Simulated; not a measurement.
# Cs8Pb8I21Br3 at 2 levels of theory: results, times and hardware

The system is a periodic cell of composition Cs8Pb8I21Br3. A run at the r²SCAN level (40 atoms, 1×1×1 shifted k mesh) finished in 8.6 s, on one NVIDIA GB300 GPU and 8 threads of an Arm Neoverse V2. Every run below took under a minute.

Cell: 40 atoms, space group P1, edges of 12.221 Å, angles of 90°, 45.63 Å³ per atom. Single point with forces, populations and analysis of states, run with an electronic-structure code. Settings: plane waves to 500 eV with PAW; a 1×1×1 shifted k mesh; no spin polarisation; symmetry off. r²SCAN took 8.6 s on one NVIDIA GB300 GPU and 8 threads of an Arm Neoverse V2. Result: gap 3.10 eV, largest force 0.063 eV/Å.

Starting cell: 40 atoms, space group P1, edges of 12.421 Å, angles of 90°, 47.91 Å³ per atom. Relaxation of the atoms and part of the cell, run with an electronic-structure code. Further output: populations. Settings: plane waves to 420 eV with PAW; a 1×1×1 shifted k mesh; no spin polarisation; symmetry off. PBEsol took 36 s on one NVIDIA GB300 GPU and 8 threads of an Arm Neoverse V2. Result: relaxed volume 45.63 Å³/atom, gap 2.71 eV.

The r²SCAN run was launched with `dft run in.yaml --threads 8 --pin off --max-ram 118750MiB --runs-dir r --events-out ev --progress --plain --backend cuda --devices 0,`.

Each time is the wall time of a single run on a host shared with other jobs, which makes it rough. Other jobs may have used the GPU too. The program was a development build of December 2026, and later builds may differ in speed. Gaps are read on the k mesh, which can miss the band edges. The results hold for the settings shown, and need not be converged.
